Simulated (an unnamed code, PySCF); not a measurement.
# How long does CCSD(T) take for C2H9AlOSi?

C2H9AlOSi has 14 atoms, and is taken here as neutral and with spin multiplicity 1. A run at the CCSD(T)/def2-QZVPP level (568 basis functions) took 2.5 min in the unnamed code, on one NVIDIA H100 GPU and 2 threads of an AMD EPYC 7R13 (Zen 3).

Neighbour distances include: Si–O 1.64 Å, Al–O 1.71 Å, Al–C 1.95 Å, Si–H 1.50 Å. Single points, run with the unnamed code.

| Method | Basis | Energy (hartree) | Dipole (D) | Wall time | Hardware | Notes |
| --- | --- | --- | --- | --- | --- | --- |
| LDA | def2-TZVPP | −685.41673 | 1.27 | 1.0 s | 8 threads, Intel Xeon 6975P-C (Granite Rapids) | also forces |
| PBE-D4 | def2-TZVPP | −688.48233 | 1.29 | 1.2 s | 8 threads, Intel Xeon 6975P-C (Granite Rapids) | also forces |
| B97M-V | def2-TZVPP | −688.81957 | 1.40 | 3.5 s | 8 threads, Intel Xeon 6975P-C (Granite Rapids) | also forces |
| r²SCAN-D4 | def2-TZVPP | −688.83105 | 1.27 | 2.1 s | 8 threads, Intel Xeon 6975P-C (Granite Rapids) | also forces |
| B3LYP-D4 | def2-TZVPP | −689.04405 | 1.20 | 2.0 s | 8 threads, Intel Xeon 6975P-C (Granite Rapids) | also forces |
| PBE0-D4 | def2-TZVPP | −688.55378 | 1.25 | 2.0 s | 8 threads, Intel Xeon 6975P-C (Granite Rapids) | also forces |
| ωB97M-V | def2-TZVPP | −688.85283 | 1.22 | 3.8 s | 8 threads, Intel Xeon 6975P-C (Granite Rapids) | also forces |
| B2PLYP | def2-TZVPP | −688.60766 | – | 2.8 s | 8 threads, Intel Xeon 6975P-C (Granite Rapids) |  |
| MP2 | def2-TZVPP | −687.69628 | – | 1.8 s | 8 threads, Intel Xeon 6975P-C (Granite Rapids) |  |
| CCSD(T) | def2-TZVPP | −687.78191 | – | 37 s | 8 threads, Intel Xeon 6975P-C (Granite Rapids) |  |
| CCSD(T) | def2-QZVPP (568 functions) | −687.85747 | – | 2.5 min | 1 × NVIDIA H100 + 2 threads, AMD EPYC 7R13 (Zen 3) |  |

With matching settings and hardware, r²SCAN-D4/def2-TZVPP took about 1.8 times as long as PBE-D4/def2-TZVPP, and ωB97M-V/def2-TZVPP about 3.2 times. No ratio to PBE-D4/def2-TZVPP is drawn for some of the others, since the runs differ in hardware or settings.

Another geometry was used too. Neighbour distances include: Si–O 1.62 Å, Al–O 1.69 Å, Al–C 1.95 Å, Si–H 1.49 Å. Single points, run with PySCF 2.14.0. Settings: density fitting. Each run used 2 threads of an Intel Xeon Platinum 8259CL (Cascade Lake).

| Method | Basis | Energy (hartree) | Correlation energy (hartree) | HOMO–LUMO gap (eV) | Dipole (D) | Notes |
| --- | --- | --- | --- | --- | --- | --- |
| PBE-D4 | def2-TZVPP (303 functions) | −688.48199 | – | 5.38 | 1.31 |  |
| r²SCAN-D4 | def2-TZVPP (303 functions) | −688.83197 | – | 6.05 | 1.29 |  |
| ωB97M-V | def2-TZVPP (303 functions) | −688.85393 | – | 11.19 | 1.25 |  |
| PBE-QIDH | def2-TZVPP (303 functions) | −688.35860 | – | – | – | 13 frozen orbitals |
| MP2 | def2-TZVPP (303 functions) | −687.69682 | −0.79693 | – | – | 13 frozen orbitals |
| CCSD(T) | def2-SVP (123 functions) | −687.23865 | −0.71597 | – | – | 13 frozen orbitals |

The CCSD(T)/def2-SVP run was launched with `python input.py`.

Each time is the wall time of a single run on a shared host, where other jobs can slow it. Other jobs may have used the GPU too. The unnamed code was a development build of December 2026, and later builds may differ in speed. Unless noted, its times include a search for a lower state from other starts. Results belong to these settings; their convergence is not shown here.
